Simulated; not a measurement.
The cost of calculations on BSi8NH16

BSi8NH16 has 26 atoms, and is taken here as neutral and with spin multiplicity 1. A run at the MP2/def2-SVP level (252 basis functions) finished in 12 s, on 4 threads of an Arm Neoverse V1, building on an earlier run. Every run below took under a minute.

Neighbour distances include: Si–Si 2.34 to 2.35 Å, Si–N 1.87 Å, B–Si 2.03 Å, B–N 1.62 Å. Single points, computed with an electronic-structure code. Settings: no search from other starts. Each one ran with 4 threads of an Arm Neoverse V1.

Method     Basis                      Energy (hartree)  Correlation energy (hartree)  HOMO–LUMO gap (eV)  Dipole (D)  Wall time  Notes
PBE-D4     def2-TZVP (454 functions)  −2404.07790       –                             3.71                3.89        18 s       started from an earlier run; also forces
r²SCAN-D4  def2-TZVP (454 functions)  −2405.10723       –                             4.10                –           31 s       started from an earlier run
HF         def2-TZVP (454 functions)  −2400.05921       –                             10.96               –           31 s       started from an earlier run
B3LYP      def2-SVPD (360 functions)  −2404.62618       –                             –                   3.96        38 s       also forces
BHLYP-D4   def2-TZVP (454 functions)  −2405.34805       –                             7.35                –           39 s       started from an earlier run
PBE0-D4    def2-TZVP (454 functions)  −2404.32399       –                             5.51                –           39 s       started from an earlier run
MP2        def2-SVP (252 functions)   −2400.22777       −1.06038                      –                   –           12 s       42 frozen orbitals; started from an earlier run

No ratio to PBE-D4/def2-TZVP is drawn for the higher levels, since the runs differ in settings.

The MP2/def2-SVP run was launched with:
    dft run in.yaml --threads 4 --pin off --events-out ev --progress --plain --max-ram 6963MiB

Each time is the wall time of a single run on a host shared with other jobs, which makes it rough. The times of the program are those of a development build of December 2026. The results hold for the settings shown, and need not be converged.
